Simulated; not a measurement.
# How long does HSE06 take for Si64H8O8?

The system is a slab of composition Si64H8O8. A run at the HSE06 level (80 atoms, 2×2×1 k mesh) needed 1.8 min, on one NVIDIA GB300 GPU and 8 threads of an Arm Neoverse V2. Every run below took under five minutes.

Cell: 80 atoms, edges of 7.683, 7.683 and 35.873 Å, angles of 90°. Single point with forces, populations and analysis of states, computed with an electronic-structure code. Settings: plane waves to 420 eV with PAW; a 2×2×1 k mesh; no spin polarisation. HSE06 took 1.8 min on one NVIDIA GB300 GPU and 8 threads of an Arm Neoverse V2. Result: gap 1.30 eV, largest force 0.677 eV/Å.

The forces show that the atoms are well away from equilibrium.

Starting cell: 80 atoms, edges of 7.683, 7.683 and 35.873 Å, angles of 90°. Its atoms' positions may differ from those above. Relaxation of the atoms, computed with an electronic-structure code. Further output: populations. Settings: plane waves to 420 eV with PAW; a 3×3×1 k mesh; no spin polarisation. PBEsol took 3.0 min on one NVIDIA GB300 GPU and 8 threads of an Arm Neoverse V2. Result: gap 0.59 eV.

The HSE06 run was launched with `dft run in.yaml --threads 8 --pin off --max-ram 76000MiB --runs-dir r --events-out ev --progress --plain --backend cuda --devices 0,`.

Each time is the wall time of a single run on a shared host, where other jobs can slow it. Other jobs may have used the GPU too. The times of the program are those of a development build of December 2026. Gaps lie between the cell's highest filled and lowest empty level on the k mesh. The results hold for the settings shown, and need not be converged.
